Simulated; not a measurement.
# LiPt at 3 levels of theory: results, times and hardware

The system is a crystal of composition LiPt. A relaxation of cell and atoms at the r²SCAN level (2 atoms, 18×18×10 k mesh) needed 3.1 min, on 1 thread of an Arm Neoverse N1. Every run below took under five minutes.

Starting cell: 2 atoms, space group P-6m2, edges of 2.728, 2.728 and 4.226 Å, angles of 90°, 90° and 120°, 13.62 Å³ per atom. Relaxations of cell and atoms, run with an electronic-structure code. Settings: no spin polarisation.

| Method | Basis | k mesh | Relaxed volume (Å³/atom) | Gap (eV) | Wall time | Hardware |
| --- | --- | --- | --- | --- | --- | --- |
| PBE | PAW, 420 eV | 18×18×10 | 13.95 | none | 46 s | 1 thread, Arm Neoverse V1 |
| PBEsol | PAW, 420 eV | 20×20×12 | 13.47 | none | 21 s | 1 thread, Intel Xeon Gold 6455B (Sapphire Rapids) |
| r²SCAN | PAW, 500 eV | 18×18×10 | 13.61 | none | 3.1 min | 1 thread, Arm Neoverse N1 |

No ratio to PBE is drawn for r²SCAN, since the runs differ in hardware and settings.

The r²SCAN run was launched with `dft run input.yaml --threads 1 --pin off --max-ram 2560MiB --backend cpu --events-out ev --progress --plain --runs-dir out`.

Each time is the wall time of a single run on a shared host, where other jobs can slow it. The times of the program are those of a development build of December 2026. Results belong to these settings; their convergence is not shown here.
